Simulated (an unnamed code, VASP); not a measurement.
# Na3ZnCPO7: results and run times by method

The system is a periodic cell of composition Na3ZnCPO7. A run at the r²SCAN level (26 atoms, 5×4×3 k mesh) needed 83 s in the unnamed code, on 1 thread of an Intel Xeon 6975P-C (Granite Rapids).

Cell: 26 atoms, space group P2_1/m, edges of 5.182, 6.720 and 8.970 Å, angles of 90°, 12.01 Å³ per atom. Single points with forces, stress, populations and field gradients, run with the unnamed code. Settings: a 5×4×3 k mesh; no spin polarisation. Each one ran with 1 thread of an Intel Xeon 6975P-C (Granite Rapids).

| Method | Basis | Gap (eV) | Pressure (GPa) | Largest force (eV/Å) | Wall time |
| --- | --- | --- | --- | --- | --- |
| PBE | PAW, 420 eV | 3.79 | −0.2 | 0.362 | 42 s |
| r²SCAN | PAW, 500 eV | 4.42 | −5.0 | 0.806 | 83 s |

No ratio is drawn from the two times, since the runs differ in settings.

The cell is the same as above. Single point with forces, stress and field gradients, run with VASP 6.6.1. Settings: plane waves to 580 eV with PAW (C, Na_pv, O, P, Zn); a 5×4×3 k mesh; no spin polarisation. r²SCAN result: gap 4.42 eV, pressure −5.2 GPa, largest force 0.542 eV/Å.

The forces show that the atoms are well away from equilibrium.

The r²SCAN (unnamed code) run was launched with `dft run input.yaml --threads 1 --pin off --max-ram 2560MiB --backend cpu --events-out ev --progress --plain --runs-dir out`.

Times are wall-clock times, each measured once on a host shared with other jobs, which makes it rough. The unnamed code was a development build of December 2026, and later builds may differ in speed. Gaps are read on the k mesh, which can miss the band edges. The results hold for the settings shown, and need not be converged.
